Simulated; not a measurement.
# VF4: results and run times by method

The system is a periodic cell of composition VF4. A run at the r²SCAN level (5 atoms, 6×6×10 k mesh) finished in 28 s, on 1 thread of an Arm Neoverse V1. Every run below took under a minute.

Cell: 5 atoms, edges of 4.716, 4.716 and 3.023 Å, angles of 90.4°, 90.4° and 106.2°, 12.91 Å³ per atom. Single points, run with an electronic-structure code. Settings: no spin polarisation.
- PBE (plane waves to 600 eV with PAW; 8×8×10 mesh): 13 s on 4 threads of an Intel Xeon at 2.5 GHz (Skylake/Cascade Lake); no gap
- r²SCAN (plane waves to 500 eV with PAW; 6×6×10 mesh; also forces and stress): 28 s on 1 thread of an Arm Neoverse V1; no gap, pressure −2.1 GPa, largest force 0.422 eV/Å

No ratio is drawn from the two times, since the runs differ in hardware and settings.

The r²SCAN run was launched with `dft run input.yaml --threads 1 --pin off --max-ram 2560MiB --backend cpu --events-out ev --progress --plain --runs-dir out`.

Each time is the wall time of a single run on a host shared with other jobs, which makes it rough. The times of the program are those of a development build of December 2026. Results belong to these settings; their convergence is not shown here.
